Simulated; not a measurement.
# H2SeO: results and run times by method

H2SeO has 4 atoms, and is taken here as neutral and with spin multiplicity 3, which need not be its ground state. A geometry optimisation at the PBE0/def2-TZVP level (91 basis functions) finished in 57 s, on 1 thread of an Arm Neoverse V2. Every run below took under a minute.

Neighbour distances at the start: Se–O 2.04 Å, Se–H 1.60 Å, O–H 0.96 Å. Geometry optimisation, computed with an electronic-structure code. Settings: def2-TZVP (91 functions); unrestricted. PBE0 took 57 s on 1 thread of an Arm Neoverse V2. Result: energy −2477.54320 hartree, dipole 1.22 D.

Another geometry was used too. Neighbour distances: Se–O 1.80 Å, Se–H 1.46 Å, O–H 0.96 Å. Single point, computed with an electronic-structure code. Settings: def2-SVP (56 functions); unrestricted; no search from other starts. r²SCAN-D4 took 0.82 s on 1 thread of an Intel Xeon 6975P-C (Granite Rapids). Result: energy −2477.42550 hartree.

The PBE0/def2-TZVP run was launched with `dft run in.yaml --threads 1 --pin off --events-out ev --progress --plain --max-ram 2176MiB`.

Each time is the wall time of a single run on a shared host, where other jobs can slow it. The program was a development build of December 2026, and later builds may differ in speed. Unless noted, its times include a search for a lower state from other starts. The results hold for the settings shown, and need not be converged.
